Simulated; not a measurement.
# Ca2AuBi: results and run times by method

The system is a crystal of composition Ca2AuBi. A relaxation of cell and atoms at the r²SCAN level (4 atoms, 8×8×8 k mesh) finished in 35 s, on 1 thread of an Arm Neoverse V2. Every run below took under a minute.

Starting cell: 4 atoms, space group Fm-3m, edges of 5.368 Å, angles of 60°, 27.35 Å³ per atom. Relaxations of cell and atoms, run with an electronic-structure code. Settings: an 8×8×8 k mesh; no spin polarisation.

| Method | Basis | Relaxed volume (Å³/atom) | Gap (eV) | Wall time | Hardware |
| --- | --- | --- | --- | --- | --- |
| PBE | PAW, 420 eV | 27.71 | 0.08 | 18 s | 1 thread, Arm Neoverse V1 |
| r²SCAN | PAW, 500 eV | 27.14 | 0.22 | 35 s | 1 thread, Arm Neoverse V2 |

No cost ratio is given, since the runs differ in hardware and settings.

The r²SCAN run was launched with `dft run input.yaml --threads 1 --pin off --max-ram 2560MiB --backend cpu --events-out ev --progress --plain --runs-dir out`.

Each time is the wall time of a single run on a shared host, where other jobs can slow it. The program was a development build of December 2026, and later builds may differ in speed. Gaps are read on the k mesh, which can miss the band edges. Results belong to these settings; their convergence is not shown here.
